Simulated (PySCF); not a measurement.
# Timings for As4S3: ωB97X-D and PBE0

As4S3 has 7 atoms, and is taken here as neutral and with spin multiplicity 1. An NMR calculation at the PBE0/pcSseg-1 level (236 basis functions) took 86 s in PySCF, on 1 thread of an Arm Neoverse V1.

Neighbour distances: As–As 2.48 Å, As–S 2.22 to 2.24 Å. NMR calculations, computed with PySCF 2.14.0 (with in-house routines). Settings: pcSseg-1 (236 functions); density fitting. Hardware for each run: 1 thread of an Arm Neoverse V1.

| Method | HOMO–LUMO gap (eV) | Wall time | Notes |
| --- | --- | --- | --- |
| PBE0 | 4.79 | 86 s | also field gradients, a triplet excitation and fields on a grid |
| ωB97X-D | 8.09 | 97 s |  |

No ratio is drawn from the two times, since the runs differ in settings.

Times are wall-clock times, each measured once on a shared host, where other jobs can slow it. The results hold for the settings shown, and need not be converged.
